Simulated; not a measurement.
Rb2W3SeO12: results and run times by method

The system is a periodic cell of composition Rb2W3SeO12. A relaxation of cell and atoms at the r²SCAN level (36 atoms, 6×6×2 k mesh) took 7.1 min, on 8 threads of an Arm Neoverse V2.

Starting cell: 36 atoms, space group P6_3, edges of 7.316, 7.316 and 12.721 Å, angles of 90°, 90° and 120°, 16.38 Å³ per atom. Relaxations of cell and atoms, computed with an electronic-structure code. Settings: a 6×6×2 k mesh; no spin polarisation. Hardware for each run: 8 threads of an Arm Neoverse V2.

Method      Basis        Relaxed volume (Å³/atom)  Gap (eV)  Wall time
PBE-D3(BJ)  PAW, 420 eV  15.68                     2.77      7.1 min
PBEsol      PAW, 420 eV  15.45                     2.71      12 min
r²SCAN      PAW, 500 eV  15.48                     3.09      7.1 min

No ratio to PBE-D3(BJ) is drawn for r²SCAN, since the runs differ in settings.

The r²SCAN run was launched with:
    dft run input.yaml --threads 8 --pin off --max-ram 22528MiB --backend cpu --events-out ev --progress --plain --runs-dir out

Each time is the wall time of a single run on a host shared with other jobs, which makes it rough. The program was a development build of December 2026, and later builds may differ in speed. Gaps are read on the k mesh, which can miss the band edges. The results hold for the settings shown, and need not be converged.
